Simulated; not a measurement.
# C10H16O3Ti at 6 levels of theory: results, times and hardware

C10H16O3Ti has 30 atoms, and is taken here as neutral and with spin multiplicity 1. A run at the MP2/def2-SVP level (293 basis functions) took 21 s, on 4 threads of an Arm Neoverse V1, building on an earlier run. Every run below took under a minute.

Neighbour distances include: Ti–O 1.79 Å, Ti–C 2.12 to 2.87 Å, C–O 1.39 to 1.40 Å, C–C 1.40 to 1.48 Å. Single points, computed with an electronic-structure code. Settings: no search from other starts. Each one ran with 4 threads of an Arm Neoverse V1.
- PBE-D4 (def2-SVP, 293 functions; started from an earlier run): 9.0 s; energy −1464.49161 hartree, HOMO–LUMO gap 2.99 eV
- r²SCAN-D4 (def2-TZVP, 544 functions; started from an earlier run; also forces): 44 s; energy −1465.86348 hartree, HOMO–LUMO gap 3.25 eV, dipole 2.35 D
- HF (6-31G, 176 functions): 4.8 s; energy −1460.82493 hartree, HOMO–LUMO gap 10.35 eV
- B3LYP-D4 (6-31G, 176 functions): 9.0 s; energy −1465.85017 hartree, HOMO–LUMO gap 4.57 eV
- PBE0-D4 (def2-SVP, 293 functions; started from an earlier run): 18 s; energy −1464.53511 hartree, HOMO–LUMO gap 5.00 eV
- MP2 (def2-SVP, 293 functions; 18 frozen orbitals; started from an earlier run): 21 s; energy −1462.76892 hartree, correlation energy −2.23442 hartree

On like hardware and at like settings, B3LYP-D4/6-31G took about 1.9 times as long as HF/6-31G. No ratio to HF/6-31G is drawn for PBE0-D4/def2-SVP or MP2/def2-SVP, since the runs differ in settings.

The MP2/def2-SVP run was launched with `dft run in.yaml --threads 4 --pin off --events-out ev --progress --plain --max-ram 6963MiB`.

Each time is the wall time of a single run on a shared host, where other jobs can slow it. The times of the program are those of a development build of December 2026. The results hold for the settings shown, and need not be converged.
